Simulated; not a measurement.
C2H7AlO2 at 3 levels of theory: results, times and hardware

C2H7AlO2 has 12 atoms, and is taken here as neutral and with spin multiplicity 1. A run at the CCSD(T)/def2-SVP level (109 basis functions) needed 5.7 s, on 2 threads of an Intel Xeon 6975P-C (Granite Rapids). Every run below took under ten seconds.

Neighbour distances include: Al–O 1.92 Å, Al–C 1.95 to 1.98 Å, C–O 1.36 to 1.65 Å, Al–H 1.60 Å. Single points, run with an electronic-structure code. Each one ran with 2 threads of an Intel Xeon 6975P-C (Granite Rapids).

Method   Basis                       Energy (hartree)  Correlation energy (hartree)  Wall time  Notes
MP2      def2-TZVPP (264 functions)  −472.45950        −0.91622                      4.2 s      9 frozen orbitals
CCSD(T)  def2-SVP (109 functions)    −471.97762        −0.79581                      5.7 s      9 frozen orbitals

No ratio is drawn from the two times, since the runs differ in settings.

Another geometry was used too. Neighbour distances include: Al–O 1.82 Å, Al–C 1.98 to 2.02 Å, C–O 1.37 to 1.59 Å, Al–H 1.55 Å. Single point, run with an electronic-structure code. Settings: def2-SVP (109 functions); no search from other starts. r²SCAN-D4 took 0.93 s on 2 threads of an Intel Xeon 6975P-C (Granite Rapids). Result: energy −472.88036 hartree, HOMO–LUMO gap 5.85 eV.

The CCSD(T)/def2-SVP run was launched with:
    dft run input.yaml --threads 2 --pin off --max-ram 5220MiB --events-out events.jsonl --progress --plain --runs-dir runs

Times are wall-clock times, each measured once on a shared host, where other jobs can slow it. The times of the program are those of a development build of December 2026. Unless noted, its times include a search for a lower state from other starts. The results hold for the settings shown, and need not be converged.
